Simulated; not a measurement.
# C3H4O2: results and run times by method

C3H4O2 has 9 atoms, and is taken here with a charge of +1 and with spin multiplicity 2. A run at the MP2/def2-QZVPP level (400 basis functions) took 58 s, on 4 threads of an Arm Neoverse N1.

Neighbour distances: C–O 1.15 to 1.16 Å, C–C 1.47 to 1.84 Å, C–H 1.09 to 1.10 Å. Single points, run with an electronic-structure code. Settings: unrestricted. Each one ran with 4 threads of an Arm Neoverse N1.

| Method | Basis | Energy (hartree) | Correlation energy (hartree) | Wall time | Notes |
| --- | --- | --- | --- | --- | --- |
| LDA | def2-TZVPP | −264.76119 | – | 2.0 s |  |
| PBE-D4 | def2-TZVPP | −266.62219 | – | 3.7 s |  |
| r²SCAN-D4 | def2-TZVPP | −266.77822 | – | 8.3 s |  |
| B3LYP-D4 | def2-TZVPP | −266.92497 | – | 5.2 s |  |
| PBE0-D4 | def2-SVP (90 functions) | −266.30683 | – | 2.0 s |  |
| ωB97M-V | def2-TZVPP | −266.81862 | – | 16 s |  |
| B2PLYP | def2-TZVPP | −266.71672 | – | 8.9 s | 5 frozen orbitals |
| MP2 | def2-QZVPP (400 functions) | −266.41199 | −0.98240 | 58 s | 5 frozen orbitals |
| CCSD(T) | def2-TZVPP | −266.39724 | −0.97976 | 7.9 min | 5 frozen orbitals |

No ratio to PBE-D4/def2-TZVPP is drawn for the higher levels, because of different settings or searches for a lower state.

The MP2/def2-QZVPP run was launched with `dft run input.yaml --threads 4 --pin off --max-ram 10240MiB --backend cpu --events-out ev --progress --plain --runs-dir out`.

Each time is the wall time of a single run on a shared host, where other jobs can slow it. The program was a development build of December 2026, and later builds may differ in speed. Unless noted, its times include a search for a lower state from other starts. The results hold for the settings shown, and need not be converged.
